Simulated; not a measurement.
# The cost of calculations on GeH4Se3

GeH4Se3 (SMILES [GeH3][Se][Se][SeH]) has 8 atoms, and is taken here as neutral and with spin multiplicity 1. A run at the r²SCAN-D4/def2-SVP level (148 basis functions) took 1.3 s, on 2 threads of an AMD EPYC 9R45 (Zen 5).

Neighbour distances: Se–Se 2.30 to 2.35 Å, Ge–Se 2.34 Å, Se–H 1.46 Å, Ge–H 1.50 to 1.51 Å. Single points, run with an electronic-structure code. Each one ran with 2 threads of an AMD EPYC 9R45 (Zen 5).
- r²SCAN-D4 (def2-SVP, 148 functions; no search from other starts): 1.3 s; energy −9282.95475 hartree, HOMO–LUMO gap 3.40 eV
- HF (STO-3G, 76 functions): 0.40 s; energy −9174.83720 hartree

No ratio is drawn from the two times, since the runs differ in settings.

The r²SCAN-D4/def2-SVP run was launched with `dft run input.yaml --threads 2 --pin off --max-ram 6090MiB --events-out events.jsonl --progress --plain --runs-dir runs`.

Each time is the wall time of a single run on a shared host, where other jobs can slow it. The times of the program are those of a development build of December 2026. Unless noted, its times include a search for a lower state from other starts. Results belong to these settings; their convergence is not shown here.
